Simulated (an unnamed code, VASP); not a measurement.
# The cost of calculations on TaW7O24

The system is a supercell of composition TaW7O24 with a charge of −1 per cell. A run at the r²SCAN level (32 atoms, 3×3×3 k mesh) finished in 11 min in VASP, on one NVIDIA H100 GPU and 4 MPI ranks on an AMD EPYC 7R13 (Zen 3).

Cell: 32 atoms, edges of 9.290, 9.230 and 7.434 Å, angles of 66.8°, 67.8° and 47.3°, 13.28 Å³ per atom. Single point with forces, stress and field gradients, run with VASP 6.6.1. Settings: plane waves to 580 eV with PAW (O, Ta_pv, W_sv); a 3×3×3 k mesh; no spin polarisation. r²SCAN took 11 min on one NVIDIA H100 GPU and 4 MPI ranks on an AMD EPYC 7R13 (Zen 3). Result: largest force 0.110 eV/Å.

The time of r²SCAN includes a first step with PBE, which took 5.4 min. A busy host probably lengthened the run of r²SCAN.

Another structure of this composition, at the start: 32 atoms, edges of 9.477, 9.477 and 7.406 Å, angles of 67°, 67° and 46°, 13.54 Å³ per atom. Relaxation of the atoms, run with the unnamed code. Further output: populations and field gradients. Settings: plane waves to 420 eV with PAW; a 3×3×3 k mesh; no spin polarisation. Result: gap 0.99 eV.

Each step of the r²SCAN run was launched with `mpirun -np 4 vasp_std > vasp.out`.

Each time is the wall time of a single run on a shared host, where other jobs can slow it. Other jobs may have used the GPU too. The unnamed code was a development build of December 2026. Gaps lie between the cell's highest filled and lowest empty level on the k mesh. The results hold for the settings shown, and need not be converged.
